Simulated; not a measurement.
Timings for Si5Te3: PBE, B2PLYP and more

Si5Te3 has 8 atoms, and is taken here with a charge of +1 and with spin multiplicity 2. A run at the B2PLYP/def2-TZVP level (335 basis functions) finished in 73 s, on 4 threads of an Arm Neoverse V1, building on an earlier run.

Neighbour distances: Si–Te 2.63 to 2.82 Å, Si–Si 2.36 to 2.63 Å. Single points, run with an electronic-structure code. Settings: def2-TZVP (335 functions); unrestricted; no search from other starts; core potential. Each run used 4 threads of an Arm Neoverse V1.

Method   Energy (hartree)  Wall time  Notes
PBE-D4   −2250.76575       22 s       started from an earlier run
PBE0-D4  −2250.91309       86 s
B2PLYP   −2250.30583       73 s       37 frozen orbitals; started from an earlier run

No ratio to PBE-D4 is drawn for PBE0-D4 or B2PLYP, because of different settings or a start from an earlier run.

The B2PLYP run was launched with:
    dft run in.yaml --threads 4 --pin off --events-out ev --progress --plain --max-ram 8704MiB

Each time is the wall time of a single run on a host shared with other jobs, which makes it rough. The times of the program are those of a development build of December 2026. Results belong to these settings; their convergence is not shown here.
